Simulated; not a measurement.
# The cost of calculations on Pb3Te2

Pb3Te2 has 5 atoms, and is taken here with a charge of +1 and with spin multiplicity 2. A run at the CCSD(T)/def2-SVP level (130 basis functions) needed 7.7 min, on 4 threads of an AMD EPYC, building on an earlier run. Every run below took under ten minutes.

Neighbour distances: Pb–Pb 3.35 to 3.47 Å, Pb–Te 2.84 to 3.13 Å. Single points, computed with an electronic-structure code. Settings: unrestricted; no search from other starts; core potential; started from an earlier run. Hardware for each run: 4 threads of an AMD EPYC.

| Method | Basis | Energy (hartree) | Correlation energy (hartree) | Wall time | Notes |
| --- | --- | --- | --- | --- | --- |
| LDA | def2-TZVP (250 functions) | −1113.14569 | – | 11 s |  |
| PBE-D4 | def2-TZVP (250 functions) | −1114.77580 | – | 25 s | also forces |
| r²SCAN-D4 | def2-TZVP (250 functions) | −1115.14874 | – | 45 s |  |
| HSE06-D4 | def2-TZVP (250 functions) | −1114.69659 | – | 92 s |  |
| PBE0-D4 | def2-TZVP (250 functions) | −1114.69978 | – | 73 s |  |
| r²SCAN0-D4 | def2-TZVP (250 functions) | −1114.90885 | – | 97 s |  |
| MP2 | def2-TZVP (250 functions) | −1111.60277 | −2.11950 | 91 s | 20 frozen orbitals |
| CCSD(T) | def2-SVP (130 functions) | −1110.01155 | −0.56540 | 7.7 min | 20 frozen orbitals |

No ratio to PBE-D4/def2-TZVP is drawn for the higher levels, since the runs differ in settings.

The CCSD(T)/def2-SVP run was launched with `dft run in.yaml --threads 4 --pin off --events-out ev --progress --plain --max-ram 4787MiB`.

Times are wall-clock times, each measured once on a host shared with other jobs, which makes it rough. The times of the program are those of a development build of December 2026. The results hold for the settings shown, and need not be converged.
